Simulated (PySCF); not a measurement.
# Timings for C2H7BFNO: BP86 and PBE0

C2H7BFNO (SMILES CNB(F)OC) has 13 atoms, and is taken here as neutral and with spin multiplicity 1. An NMR calculation at the PBE0/pcSseg-1 level (137 basis functions) finished in 14 s in PySCF, on 1 thread of an Intel Xeon Platinum 8488C (Sapphire Rapids). Every run below took under a minute.

Neighbour distances include: B–F 1.35 Å, C–O 1.40 Å, C–N 1.45 Å, B–O 1.36 Å. NMR calculation, computed with PySCF 2.14.0 (with in-house routines). Settings: pcSseg-1 (137 functions); density fitting. PBE0 took 14 s on 1 thread of an Intel Xeon Platinum 8488C (Sapphire Rapids). Result: mean C shielding 142.6 ppm, mean H shielding 28.12 ppm, HOMO–LUMO gap 8.48 eV.

Another geometry was used too. Neighbour distances include: B–F 1.35 Å, C–O 1.41 Å, C–N 1.45 Å, B–O 1.36 Å. NMR calculation, run with PySCF 2.14.0 (with in-house routines). Settings: pcSseg-1 (137 functions); density fitting. BP86 took 16 s on 1 thread of an Intel Xeon Platinum 8488C (Sapphire Rapids). Result: mean C shielding 137.8 ppm, mean H shielding 28.25 ppm, HOMO–LUMO gap 6.57 eV.

Times are wall-clock times, each measured once on a shared host, where other jobs can slow it. The results hold for the settings shown, and need not be converged.
